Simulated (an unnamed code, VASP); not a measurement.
# How long does HSE06 take for Mn2PdN?

The system is a supercell of composition Mn2PdN. A run at the HSE06 level (4 atoms, 3×3×3 k mesh) needed 1.7 min in the unnamed code, on 2 threads of an Arm Neoverse V1.

Cell: 4 atoms, edges of 3.979, 3.893 and 4.028 Å, angles of 91.4°, 90.6° and 89.6°, 15.59 Å³ per atom. Single point with forces, stress, DOS, Bader charges, populations and fields on a grid, computed with the unnamed code. Settings: plane waves to 420 eV with PAW; a 3×3×3 k mesh; spin-polarised. HSE06 took 1.7 min on 2 threads of an Arm Neoverse V1. Result: no gap, pressure −2.1 GPa, largest force 3.956 eV/Å, net moment 0.03 μB.

The forces show that the atoms are well away from equilibrium.

Another structure of this composition: 4 atoms, edges of 3.910, 4.013 and 3.913 Å, angles of 89.7°, 91° and 90.5°, 15.34 Å³ per atom. Single point with forces and stress, run with VASP 6.6.1. Settings: plane waves to 580 eV with PAW (Mn_pv, N, Pd); a 5×5×5 shifted k mesh; no spin polarisation; r²SCAN. Result: no gap, pressure −30.0 GPa, largest force 0.228 eV/Å.

The HSE06 run was launched with `dft run input.yaml --threads 2 --pin off --max-ram 5120MiB --backend cpu --events-out ev --progress --plain --runs-dir out`.

Times are wall-clock times, each measured once on a host shared with other jobs, which makes it rough. The times of the unnamed code are those of a development build of December 2026. With spin, its times can include a search for a lower state. The 3×3×3 mesh is coarse, and a denser one would cost more. Results belong to these settings; their convergence is not shown here.
